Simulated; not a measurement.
The cost of calculations on Ge17Si7O48

The system is a periodic cell of composition Ge17Si7O48. A run at the HSE06 level (72 atoms, 1×1×1 k mesh) finished in 10 s, on one NVIDIA GB200 GPU and 8 threads of an Arm Neoverse V2.

Cell: 72 atoms, space group P1, edges of 8.715, 8.728 and 8.474 Å, angles of 90°, 8.95 Å³ per atom. Single point with forces, populations and analysis of states, computed with an electronic-structure code. Settings: plane waves to 420 eV with PAW; a 1×1×1 k mesh; no spin polarisation. HSE06 took 10 s on one NVIDIA GB200 GPU and 8 threads of an Arm Neoverse V2. Result: gap 4.36 eV, largest force 0.192 eV/Å.

Starting cell: 72 atoms, space group P1, edges of 8.711, 8.711 and 8.461 Å, angles of 90°, 8.92 Å³ per atom. Relaxation of the atoms and part of the cell, computed with an electronic-structure code. Further output: populations. Settings: plane waves to 420 eV with PAW; a 1×1×1 shifted k mesh; no spin polarisation; symmetry off. PBEsol took 6.5 s on one NVIDIA GB200 GPU and 8 threads of an Arm Neoverse V2. Result: relaxed volume 8.95 Å³/atom, gap 3.49 eV.

The HSE06 run was launched with:
    dft run in.yaml --threads 8 --pin off --max-ram 118750MiB --runs-dir r --events-out ev --progress --plain --backend cuda --devices 0, --max-vram 170GiB

Times are wall-clock times, each measured once on a shared host, where other jobs can slow it. Other jobs may have used the GPU too. The times of the program are those of a development build of December 2026. Gaps are read on the k mesh, which can miss the band edges. The 1×1×1 mesh is coarse, and a denser one would cost more. The results hold for the settings shown, and need not be converged.
